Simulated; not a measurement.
# Ge19Si5O48: results and run times by method

The system is a periodic cell of composition Ge19Si5O48. A run at the HSE06 level (72 atoms, 1×1×1 k mesh) took 6.5 min, on 7 threads of an Arm Neoverse V2. Every run below took under ten minutes.

Starting cell: 72 atoms, space group P1, edges of 9.966, 9.966 and 11.285 Å, angles of 90°, 90° and 120°, 13.48 Å³ per atom. Relaxation of the atoms and part of the cell, run with an electronic-structure code. Further output: populations. Settings: plane waves to 420 eV with PAW; a 1×1×1 shifted k mesh; no spin polarisation. PBEsol took 1.9 min on 7 threads of an Arm Neoverse V2. Result: relaxed volume 13.42 Å³/atom, gap 4.73 eV.

Another cell: 72 atoms, space group P1, edges of 9.955, 9.963 and 11.248 Å, angles of 90°, 90° and 120°, 13.42 Å³ per atom. Single point with forces, populations and analysis of states, run with an electronic-structure code. Settings: plane waves to 420 eV with PAW; a 1×1×1 k mesh; no spin polarisation. HSE06 took 6.5 min on 7 threads of an Arm Neoverse V2. Result: gap 5.60 eV, largest force 0.456 eV/Å.

The HSE06 run was launched with `dft run in.yaml --threads 7 --pin off --max-ram 13300MiB --runs-dir r --events-out ev --progress --plain`.

Times are wall-clock times, each measured once on a host shared with other jobs, which makes it rough. The times of the program are those of a development build of December 2026. Gaps are read on the k mesh, which can miss the band edges. The 1×1×1 mesh is coarse, and a denser one would cost more. Results belong to these settings; their convergence is not shown here.
